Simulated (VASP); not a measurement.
# PtCu2 at 2 levels of theory: results, times and hardware

The system is a crystal of composition PtCu2. A relaxation of cell and atoms at the r²SCAN level (6 atoms, 4×4×4 k mesh) took 9.1 min in VASP, with 1 MPI rank on an AMD EPYC 7R43 (Zen 3). Every run below took under ten minutes.

Starting cell: 6 atoms, space group Fd-3m, edges of 4.881 Å, angles of 60°, 13.71 Å³ per atom. Relaxations of cell and atoms, computed with VASP 6.6.1. Settings: plane waves to 600 eV with PAW (Cu, Pt); a 4×4×4 k mesh; no spin polarisation.
- PBE: 92 s with 1 MPI rank on an Intel Xeon 6975P-C (Granite Rapids); relaxed volume 13.07 Å³/atom, no gap
- r²SCAN: 9.1 min with 1 MPI rank on an AMD EPYC 7R43 (Zen 3); relaxed volume 12.65 Å³/atom, no gap

No cost ratio is given, since the runs differ in hardware and settings. The cell relaxes to 12.65 Å³ per atom with r²SCAN, against 13.07 with PBE. The time of r²SCAN includes a first step with PBE, which took 39 s. A busy host probably lengthened the run of PBE.

Each step of the r²SCAN run was launched with `mpirun -np 1 vasp_std > vasp.out`.

Each time is the wall time of a single run on a shared host, where other jobs can slow it. Results belong to these settings; their convergence is not shown here.
